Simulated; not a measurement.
# SnGeH3F3: results and run times by method

SnGeH3F3 (SMILES [F][GeH2][SnH]([F])[F]) has 8 atoms, and is taken here as neutral and with spin multiplicity 1. A run at the r²SCAN-D4/def2-SVP level (115 basis functions) needed 2.1 s, on 2 threads of an Intel Xeon Platinum 8259CL (Cascade Lake). Every run below took under ten seconds.

Neighbour distances include: Sn–Ge 2.67 Å, Sn–F 1.98 Å, Ge–F 1.74 Å, Sn–H 1.76 Å. Single points, computed with an electronic-structure code. Hardware for each run: 2 threads of an Intel Xeon Platinum 8259CL (Cascade Lake).
- r²SCAN-D4 (def2-SVP, 115 functions; no search from other starts; core potential): 2.1 s; energy −2592.15772 hartree, HOMO–LUMO gap 5.21 eV
- HF (STO-3G, 63 functions): 0.86 s; energy −8310.94579 hartree

No ratio is drawn from the two times, since the runs differ in settings.

The r²SCAN-D4/def2-SVP run was launched with `dft run input.yaml --threads 2 --pin off --max-ram 4350MiB --events-out events.jsonl --progress --plain --runs-dir runs`.

Each time is the wall time of a single run on a host shared with other jobs, which makes it rough. The program was a development build of December 2026, and later builds may differ in speed. Unless noted, its times include a search for a lower state from other starts. Results belong to these settings; their convergence is not shown here.
